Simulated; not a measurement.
# Timings for C3H6Cl2Si2: r²SCAN, CCSD(T) and more

C3H6Cl2Si2 (SMILES C#CC[Si]([SiH3])(Cl)Cl) has 13 atoms, and is taken here as neutral and with spin multiplicity 1. A run at the CCSD(T)/def2-SVP level (144 basis functions) finished in 11 s, on 4 threads of an Intel Xeon Platinum 8375C (Ice Lake). Every run below took under a minute.

Neighbour distances include: Si–Cl 2.08 to 2.09 Å, Si–Si 2.35 Å, Si–C 1.90 Å, C–C 1.22 to 1.45 Å. Single points, run with an electronic-structure code. Each run used 4 threads of an Intel Xeon Platinum 8375C (Ice Lake).

| Method | Basis | Energy (hartree) | Correlation energy (hartree) | Wall time | Notes |
| --- | --- | --- | --- | --- | --- |
| MP2 | def2-TZVPP (345 functions) | −1615.19148 | −1.09178 | 7.2 s | 23 frozen orbitals |
| CCSD(T) | def2-SVP (144 functions) | −1614.39882 | −0.95172 | 11 s | 23 frozen orbitals |

No cost ratio is given, since the runs differ in settings.

Another geometry was used too. Neighbour distances include: Si–Cl 2.04 to 2.05 Å, Si–Si 2.32 Å, Si–C 1.93 Å, C–C 1.20 to 1.44 Å. Single point, computed with an electronic-structure code. Settings: def2-SVP (144 functions); no search from other starts. r²SCAN-D4 took 1.3 s on 4 threads of an Intel Xeon Platinum 8375C (Ice Lake). Result: energy −1616.61287 hartree.

The CCSD(T)/def2-SVP run was launched with `dft run input.yaml --threads 4 --pin off --max-ram 7830MiB --events-out events.jsonl --progress --plain --runs-dir runs`.

Each time is the wall time of a single run on a shared host, where other jobs can slow it. The times of the program are those of a development build of December 2026. Unless noted, its times include a search for a lower state from other starts. The results hold for the settings shown, and need not be converged.
